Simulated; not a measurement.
# How long does HSE06 take for In64SiP63H?

The system is a supercell of composition In64SiP63H with a charge of −1 per cell. A run at the HSE06 level (129 atoms, 1×1×1 shifted k mesh) finished in 4.6 min, on one NVIDIA H100 GPU and 4 threads of an AMD EPYC 7R13 (Zen 3), building on an earlier run. Every run below took under five minutes.

Cell: 129 atoms, edges of 16.711 Å, angles of 60°, 25.58 Å³ per atom. Single points with forces, computed with an electronic-structure code. Settings: spin-polarised; total moment held. Each one ran with one NVIDIA H100 GPU and 4 threads of an AMD EPYC 7R13 (Zen 3).

| Method | Basis | k mesh | Gap (eV) | Largest force (eV/Å) | Net moment (μB) | Wall time | Notes |
| --- | --- | --- | --- | --- | --- | --- | --- |
| PBE | PAW (an earlier set), 420 eV | 2×2×2 shifted | none | 0.068 | 1.00 | 1.7 min | started from an earlier run; also populations, field gradients and analysis of states |
| r²SCAN | PAW (an earlier set), 500 eV | 2×2×2 shifted | none | 0.086 | 1.00 | 54 s |  |
| HSE06 | PAW (an earlier set), 420 eV | 1×1×1 shifted | – | 0.096 | – | 4.6 min | started from an earlier run; also populations, field gradients and analysis of states |

No ratio to PBE is drawn for r²SCAN or HSE06, since the runs differ in settings. At one k point in this cell, the results of HSE06 may be off.

Each time is the wall time of a single run on a host shared with other jobs, which makes it rough. Other jobs may have used the GPU too. The times of the program are those of a development build of December 2026. With spin, its times can include a search for a lower state. Results belong to these settings; their convergence is not shown here.
